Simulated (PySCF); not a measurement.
# What OPBE and PBE0 cost for C4H11OSe

C4H11OSe (SMILES COC[Se+](C)C) has 17 atoms, and is taken here with a charge of +1 and with spin multiplicity 1. An NMR calculation at the PBE0/def2-SVPD level (232 basis functions) took 28 s in PySCF, on 1 thread of an Arm Neoverse V1.

Neighbour distances: C–Se 1.93 to 2.08 Å, C–O 1.34 to 1.42 Å, C–H 1.09 to 1.10 Å. NMR calculations, computed with PySCF 2.14.0 (with in-house routines). Settings: density fitting. Each one ran with 1 thread of an Arm Neoverse V1.
- OPBE (3-21G, 89 functions): 12 s; mean C shielding 162.2 ppm, mean H shielding 29.51 ppm, HOMO–LUMO gap 5.09 eV
- PBE0 (def2-SVPD, 232 functions; also field gradients): 28 s; mean C shielding 143.7 ppm, mean H shielding 28.32 ppm, HOMO–LUMO gap 7.16 eV

No cost ratio is given, since the runs differ in settings.

Each time is the wall time of a single run on a shared host, where other jobs can slow it. The results hold for the settings shown, and need not be converged.
